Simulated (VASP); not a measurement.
# How long does r²SCAN take for Cs?

The system is a crystal of composition Cs. A run at the r²SCAN level (1 atom, 12×12×12 k mesh) took 12 min in VASP, with 1 MPI rank on an Intel Xeon Platinum 8259CL (Cascade Lake).

Cell: 1 atom, space group P6/mmm, edges of 5.367, 5.367 and 5.015 Å, angles of 90°, 90° and 120°, 125.12 Å³ per atom. Single points, computed with VASP 6.6.1. Settings: plane waves to 520 eV with PAW (Cs_sv); no spin polarisation.

| Method | k mesh | Gap (eV) | Pressure (GPa) | Wall time | Hardware |
| --- | --- | --- | --- | --- | --- |
| PBE | 6×6×4 | none | −0.1 | 9.8 s | 1 MPI rank, Intel Xeon 6975P-C (Granite Rapids) |
| PBEsol | 6×6×4 | none | −0.2 | 13 s | 1 MPI rank, Intel Xeon Platinum 8559C (Emerald Rapids) |
| r²SCAN | 12×12×12 | none | 0.0 | 12 min | 1 MPI rank, Intel Xeon Platinum 8259CL (Cascade Lake) |

No ratio to PBE is drawn for r²SCAN, since the runs differ in hardware and settings. The time of r²SCAN includes a first step with PBE, which took 70 s.

Each step of the r²SCAN run was launched with `mpirun -np 1 vasp_std > vasp.out`.

Each time is the wall time of a single run on a shared host, where other jobs can slow it. The results hold for the settings shown, and need not be converged.
